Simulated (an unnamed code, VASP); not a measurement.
# Zr4 at 2 levels of theory: results, times and hardware

The system is a slab of composition Zr4. A run at the r²SCAN level (4 atoms, 11×7×1 k mesh) finished in 54 s in the unnamed code, on 1 thread of an Intel Xeon Platinum 8488C (Sapphire Rapids).

Starting cell: 4 atoms, edges of 3.176, 3.176 and 27.645 Å, angles of 90°, 90° and 120°. Relaxation of the atoms, computed with VASP 6.6.1. Settings: plane waves to 450 eV with PAW (Zr_sv); a 12×12×1 k mesh; no spin polarisation; PBEsol-D3(BJ). Result: no gap.

Another structure of this composition: 4 atoms, edges of 3.245, 5.155 and 19.747 Å, angles of 90°. Single point with forces and stress, computed with the unnamed code. Settings: plane waves to 500 eV with PAW; an 11×7×1 k mesh; no spin polarisation. r²SCAN took 54 s on 1 thread of an Intel Xeon Platinum 8488C (Sapphire Rapids). Result: no gap.

The r²SCAN run was launched with `dft run input.yaml --threads 1 --pin off --max-ram 3584MiB --backend cpu --events-out ev --progress --plain --runs-dir out`.

Times are wall-clock times, each measured once on a shared host, where other jobs can slow it. The unnamed code was a development build of December 2026, and later builds may differ in speed. The results hold for the settings shown, and need not be converged.
